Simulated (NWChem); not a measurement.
C2H3OSi: results and run times by method

C2H3OSi (SMILES C#C[SiH-]O) has 7 atoms, and is taken here with a charge of −1 and with spin multiplicity 1. A run at the B3LYP/6-31G* level (70 basis functions) needed 19 s in NWChem, on 1 thread of an Intel Xeon 6975P-C (Granite Rapids). Every run below took under a minute.

Neighbour distances include: Si–O 1.71 Å, Si–C 1.88 Å, C–C 1.21 Å, Si–H 1.55 Å. Single points with forces, computed with NWChem 7.3.0. Hardware for each run: 1 thread of an Intel Xeon 6975P-C (Granite Rapids).

Method  Basis                  Energy (hartree)  HOMO–LUMO gap (eV)  Wall time  Notes
HF      3-21G (46 functions)   −438.85636        –                   1.9 s
B3LYP   6-31G* (70 functions)  −442.68790        4.49                19 s       Cartesian functions

No ratio is drawn from the two times, since the runs differ in settings. The highest filled level lies above zero in at least one run, where the extra charge is then held only by the finite basis.

The B3LYP/6-31G* run was launched with:
    nwchem job.nw > job.out

Times are wall-clock times, each measured once on a host shared with other jobs, which makes it rough. Results belong to these settings; their convergence is not shown here.
